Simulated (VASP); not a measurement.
# What PBE and r²SCAN cost for Be16O16

The system is a supercell of composition Be16O16 with a charge of +1 per cell. A run at the r²SCAN+U level (32 atoms, 4×4×2 k mesh) finished in 20 min in VASP, with 1 MPI rank on an Intel Xeon Platinum 8559C (Emerald Rapids).

Cell: 32 atoms, edges of 5.468, 5.468 and 8.831 Å, angles of 90°, 90° and 120°, 7.15 Å³ per atom. Single point with forces, stress and populations, computed with VASP 6.6.1. Settings: plane waves to 580 eV with PAW (Be, O); a 4×4×2 k mesh; spin-polarised. r²SCAN+U (U = 7.73 eV on O) took 20 min with 1 MPI rank on an Intel Xeon Platinum 8559C (Emerald Rapids). Result: no gap, largest force 1.182 eV/Å, net moment 0.98 μB.

The forces show that the atoms are well away from equilibrium. The time of r²SCAN+U includes a first step with PBE, which took 7.1 min.

Another structure of this composition: 32 atoms, edges of 5.412, 5.412 and 8.740 Å, angles of 90°, 90° and 120°, 6.93 Å³ per atom. Single point with forces, stress and populations, run with VASP 6.6.1. Settings: plane waves to 520 eV with PAW (Be, O); a 4×4×2 k mesh; spin-polarised. PBE+U (U = 8.02 eV on O) took 25 min with 1 MPI rank on an Intel Xeon Platinum 8375C (Ice Lake). Result: no gap, largest force 1.587 eV/Å.

The forces show that the atoms are well away from equilibrium.

Each step of the r²SCAN+U run was launched with `mpirun -np 1 vasp_std > vasp.out`.

Each time is the wall time of a single run on a host shared with other jobs, which makes it rough. The results hold for the settings shown, and need not be converged.
